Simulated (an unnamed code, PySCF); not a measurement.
# Timings for C3H7BF2O: r²SCAN, CCSD(T) and more

C3H7BF2O (SMILES CCB(F)OCF) has 14 atoms, and is taken here as neutral and with spin multiplicity 1. A run at the CCSD(T)/def2-SVP level (133 basis functions) finished in 40 s in the unnamed code, on 4 threads of an Arm Neoverse N1.

Neighbour distances include: C–F 1.37 Å, C–O 1.39 Å, B–F 1.34 Å, B–O 1.36 Å. Single points, computed with the unnamed code. Each one ran with 4 threads of an Arm Neoverse N1.
- MP2 (def2-TZVPP, 315 functions; 7 frozen orbitals): 9.9 s; energy −417.74624 hartree, correlation energy −1.34030 hartree
- CCSD(T) (def2-SVP, 133 functions; 7 frozen orbitals): 40 s; energy −417.03862 hartree, correlation energy −1.13010 hartree

No cost ratio is given, since the runs differ in settings.

Another geometry was used too. Neighbour distances include: C–F 1.37 Å, B–F 1.34 Å, C–O 1.38 Å, B–O 1.35 Å. NMR calculation with field gradients, computed with PySCF 2.14.0 (with in-house routines). Settings: pcSseg-1 (154 functions); density fitting; PBE0. Result: mean C shielding 147.3 ppm, mean H shielding 29.23 ppm, HOMO–LUMO gap 9.66 eV.

Another geometry was used too. Neighbour distances include: C–F 1.37 Å, C–O 1.38 Å, B–F 1.34 Å, B–O 1.34 Å. Single point, run with the unnamed code. Settings: def2-SVP (133 functions); no search from other starts. r²SCAN-D4 took 2.2 s on 4 threads of an Arm Neoverse N1. Result: energy −417.87785 hartree.

The CCSD(T)/def2-SVP run was launched with `dft run input.yaml --threads 4 --pin off --max-ram 7830MiB --events-out events.jsonl --progress --plain --runs-dir runs`.

Each time is the wall time of a single run on a host shared with other jobs, which makes it rough. The unnamed code was a development build of December 2026, and later builds may differ in speed. Unless noted, its times include a search for a lower state from other starts. Results belong to these settings; their convergence is not shown here.
